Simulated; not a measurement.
# C3H9AlO3: results and run times by method

C3H9AlO3 has 16 atoms, and is taken here with a charge of +1 and with spin multiplicity 2. A run at the CCSD(T)/def2-TZVPP level (354 basis functions) needed 3.0 min, on one NVIDIA H100 GPU and 2 threads of an AMD EPYC 7R13 (Zen 3). Every run below took under five minutes.

Neighbour distances: Al–O 1.68 Å, C–O 1.40 Å, C–H 1.10 Å. Single points, run with an electronic-structure code. Settings: unrestricted. Each run used one NVIDIA H100 GPU and 2 threads of an AMD EPYC 7R13 (Zen 3).

| Method | Basis | Energy (hartree) | Correlation energy (hartree) | Wall time | Notes |
| --- | --- | --- | --- | --- | --- |
| PBE-D4 | def2-TZVPP (354 functions) | −587.24829 | – | 50 s |  |
| r²SCAN-D4 | def2-TZVPP (354 functions) | −587.57129 | – | 47 s |  |
| B3LYP-D4 | def2-TZVPP (354 functions) | −587.81686 | – | 33 s |  |
| PBE0-D4 | def2-TZVPP (354 functions) | −587.26466 | – | 38 s |  |
| ωB97M-V | def2-TZVPP (354 functions) | −587.59276 | – | 1.7 min |  |
| B2PLYP | def2-TZVPP (354 functions) | −587.37811 | – | 87 s | 11 frozen orbitals |
| MP2 | def2-QZVPP (682 functions) | −586.66303 | −1.33492 | 28 s | 11 frozen orbitals |
| CCSD(T) | def2-TZVPP (354 functions) | −586.65620 | −1.35234 | 3.0 min | 11 frozen orbitals |

No ratio to PBE-D4/def2-TZVPP is drawn for the higher levels, because of different settings or searches for a lower state.

The CCSD(T)/def2-TZVPP run was launched with `dft run in.yaml --threads 2 --pin off --events-out ev --progress --plain --max-ram 32768MiB --backend cuda --devices 0, --max-vram 18GiB`.

Times are wall-clock times, each measured once on a shared host, where other jobs can slow it. Other jobs may have used the GPU too. The program was a development build of December 2026, and later builds may differ in speed. Unless noted, its times include a search for a lower state from other starts. Results belong to these settings; their convergence is not shown here.
